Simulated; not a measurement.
# C4H4F2OSe: results and run times by method

C4H4F2OSe (SMILES O=CC(F)=C[Se]CF) has 12 atoms, and is taken here as neutral and with spin multiplicity 1. A run at the CCSD(T)/def2-SVP level (150 basis functions) finished in 59 s, on 4 threads of an Arm Neoverse V1. Every run below took under a minute.

Neighbour distances include: C–Se 1.86 to 1.95 Å, C–F 1.34 to 1.35 Å, C–O 1.21 Å, C–C 1.34 to 1.47 Å. Single points, computed with an electronic-structure code. Each one ran with 4 threads of an Arm Neoverse V1.

| Method | Basis | Energy (hartree) | Correlation energy (hartree) | Wall time | Notes |
| --- | --- | --- | --- | --- | --- |
| MP2 | def2-TZVPP (321 functions) | −2829.13324 | −1.63109 | 12 s | 16 frozen orbitals |
| CCSD(T) | def2-SVP (150 functions) | −2828.06612 | −1.38042 | 59 s | 16 frozen orbitals |

No cost ratio is given, since the runs differ in settings.

Another geometry was used too. Neighbour distances include: C–Se 1.85 to 1.99 Å, C–F 1.35 to 1.36 Å, C–O 1.21 Å, C–C 1.34 to 1.46 Å. Single point, run with an electronic-structure code. Settings: def2-SVP (150 functions); no search from other starts. r²SCAN-D4 took 2.1 s on 4 threads of an Arm Neoverse V1. Result: energy −2830.40410 hartree.

The CCSD(T)/def2-SVP run was launched with `dft run input.yaml --threads 4 --pin off --max-ram 7830MiB --events-out events.jsonl --progress --plain --runs-dir runs`.

Each time is the wall time of a single run on a shared host, where other jobs can slow it. The times of the program are those of a development build of December 2026. Unless noted, its times include a search for a lower state from other starts. Results belong to these settings; their convergence is not shown here.
